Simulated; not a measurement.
# GaAlSiAsH at 2 levels of theory: results, times and hardware

GaAlSiAsH (SMILES [Ga+]1[AlH-]2[As]=[Si]12) has 5 atoms, and is taken here as neutral and with spin multiplicity 1. A run at the r²SCAN-D4/def2-SVP level (105 basis functions) needed 1.8 s, on 1 thread of an Intel Xeon 6975P-C (Granite Rapids). Every run below took under ten seconds.

Neighbour distances include: Si–As 2.19 Å, Al–As 2.67 Å, Ga–Si 2.69 Å, Ga–Al 2.68 Å. Single points, run with an electronic-structure code. Each one ran with 1 thread of an Intel Xeon 6975P-C (Granite Rapids).
- r²SCAN-D4 (def2-SVP, 105 functions; no search from other starts): 1.8 s; energy −4692.49075 hartree, HOMO–LUMO gap 1.26 eV
- HF (STO-3G, 55 functions): 4.8 s; energy −4635.22586 hartree

No cost ratio is given, since the runs differ in settings.

The r²SCAN-D4/def2-SVP run was launched with `dft run input.yaml --threads 1 --pin off --max-ram 2610MiB --events-out events.jsonl --progress --plain --runs-dir runs`.

Times are wall-clock times, each measured once on a shared host, where other jobs can slow it. The times of the program are those of a development build of December 2026. Unless noted, its times include a search for a lower state from other starts. Results belong to these settings; their convergence is not shown here.
